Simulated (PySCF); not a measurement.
What BP86 and TPSS cost for C5H9N2Tm

C5H9N2Tm has 17 atoms, and is taken here as neutral and with spin multiplicity 1. A run at the TPSS level (176 basis functions) took 22 s in PySCF, on 4 threads of an Arm Neoverse V1, building on an earlier run.

Neighbour distances include: Tm–N 2.14 Å, Tm–C 2.65 to 2.67 Å, C–C 1.41 to 1.42 Å, N–H 1.02 Å. Single points with forces, run with PySCF 2.14.0. Settings: Tm lcecp-1-SVP with ECP58, C def2-SVP, H def2-SVP, N def2-SVP (176 functions); density fitting; 12 f electrons in the core, outside the multiplicity; started from an earlier run. Hardware for each run: 4 threads of an Arm Neoverse V1.

Method  Energy (hartree)  HOMO–LUMO gap (eV)  Dipole (D)  Wall time
BP86    −344.20783        3.26                0.95        14 s
TPSS    −344.20992        3.51                0.83        22 s

No ratio is drawn from the two times, because of a start from an earlier run.

The TPSS run was launched with:
    OMP_NUM_THREADS=4 python run.py

Each time is the wall time of a single run on a shared host, where other jobs can slow it. Results belong to these settings; their convergence is not shown here.
